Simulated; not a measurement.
# The cost of calculations on C3H11AlOS

C3H11AlOS (SMILES C[CH2][AlH-]([OH])[SH+]C) has 17 atoms, and is taken here as neutral and with spin multiplicity 1. A run at the CCSD(T)/def2-SVP level (147 basis functions) finished in 45 s, on 2 threads of an Arm Neoverse V2. Every run below took under a minute.

Neighbour distances include: Al–S 2.55 Å, C–S 1.81 Å, Al–O 1.74 Å, Al–C 1.97 Å. Single points, run with an electronic-structure code. Each run used 2 threads of an Arm Neoverse V2.

| Method | Basis | Energy (hartree) | Correlation energy (hartree) | Wall time | Notes |
| --- | --- | --- | --- | --- | --- |
| MP2 | def2-TZVPP (362 functions) | −835.53877 | −1.05791 | 16 s | 14 frozen orbitals |
| CCSD(T) | def2-SVP (147 functions) | −834.97238 | −0.94267 | 45 s | 14 frozen orbitals |

No ratio is drawn from the two times, since the runs differ in settings.

Another geometry was used too. Neighbour distances include: Al–S 2.55 Å, C–S 1.82 Å, Al–O 1.65 Å, Al–C 2.03 Å. Single point, computed with an electronic-structure code. Settings: def2-SVP (147 functions); no search from other starts. r²SCAN-D4 took 3.3 s on 2 threads of an Arm Neoverse V2. Result: energy −836.31693 hartree, HOMO–LUMO gap 5.22 eV.

The CCSD(T)/def2-SVP run was launched with `dft run input.yaml --threads 2 --pin off --max-ram 6090MiB --events-out events.jsonl --progress --plain --runs-dir runs`.

Each time is the wall time of a single run on a host shared with other jobs, which makes it rough. The times of the program are those of a development build of December 2026. Unless noted, its times include a search for a lower state from other starts. Results belong to these settings; their convergence is not shown here.
